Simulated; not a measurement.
The cost of calculations on Ba7Hf8TaO24

The system is a supercell of composition Ba7Hf8TaO24 with a charge of +2 per cell. A run at the HSE06 level (40 atoms, 1×1×1 shifted k mesh) finished in 19 s, on one NVIDIA GB200 GPU and 8 threads of an Arm Neoverse V2. Every run below took under a minute.

Cell: 40 atoms, edges of 8.315 Å, angles of 90°, 14.37 Å³ per atom. Single point with forces, populations and analysis of states, run with an electronic-structure code. Settings: plane waves to 420 eV with PAW; a 1×1×1 shifted k mesh; spin-polarised; symmetry off. HSE06 took 19 s on one NVIDIA GB200 GPU and 8 threads of an Arm Neoverse V2. Result: gap 2.92 eV, largest force 0.128 eV/Å, net moment 1.00 μB.

Starting cell: 40 atoms, edges of 8.315 Å, angles of 90°, 14.37 Å³ per atom. Its atoms' positions may differ from those above. Relaxation of the atoms, computed with an electronic-structure code. Further output: populations. Settings: plane waves to 420 eV with PAW; a 1×1×1 shifted k mesh; spin-polarised; symmetry off. PBEsol took 12 s on one NVIDIA GB200 GPU and 8 threads of an Arm Neoverse V2. Result: gap 1.36 eV, net moment 1.00 μB.

The HSE06 run was launched with:
    dft run in.yaml --threads 8 --pin off --max-ram 118750MiB --runs-dir r --events-out ev --progress --plain --backend cuda --devices 0, --max-vram 170GiB

Each time is the wall time of a single run on a host shared with other jobs, which makes it rough. Other jobs may have used the GPU too. The times of the program are those of a development build of December 2026. With spin, its times can include a search for a lower state. Gaps lie between the cell's highest filled and lowest empty level on the k mesh. The 1×1×1 mesh is coarse, and a denser one would cost more. Results belong to these settings; their convergence is not shown here.
